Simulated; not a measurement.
# Timings for CrCoGe: PBE and r²SCAN

The system is a crystal of composition CrCoGe. A relaxation of cell and atoms at the r²SCAN level (6 atoms, 12×12×8 k mesh) needed 27 min, on 1 thread of an Intel Xeon at 2.5 GHz (Skylake/Cascade Lake).

Starting cell: 6 atoms, space group P6_3/mmc, edges of 4.092, 4.092 and 5.145 Å, angles of 90°, 90° and 120°, 12.43 Å³ per atom. Relaxations of cell and atoms, computed with an electronic-structure code. Further output: populations. Settings: a 12×12×8 k mesh; spin-polarised. Hardware for each run: 1 thread of an Intel Xeon at 2.5 GHz (Skylake/Cascade Lake).
- PBE (plane waves to 420 eV with PAW): 12 min; relaxed volume 12.52 Å³/atom, no gap, net moment 0.00 μB
- r²SCAN (plane waves to 500 eV with PAW): 27 min; relaxed volume 12.57 Å³/atom, no gap, net moment 6.75 μB

No ratio is drawn from the two times, since the runs differ in settings.

The r²SCAN run was launched with `dft run input.yaml --threads 1 --pin off --max-ram 2560MiB --backend cpu --events-out ev --progress --plain --runs-dir out`.

Each time is the wall time of a single run on a host shared with other jobs, which makes it rough. The program was a development build of December 2026, and later builds may differ in speed. With spin, its times can include a search for a lower state. Some runs may not have reached the lowest state. Results belong to these settings; their convergence is not shown here.
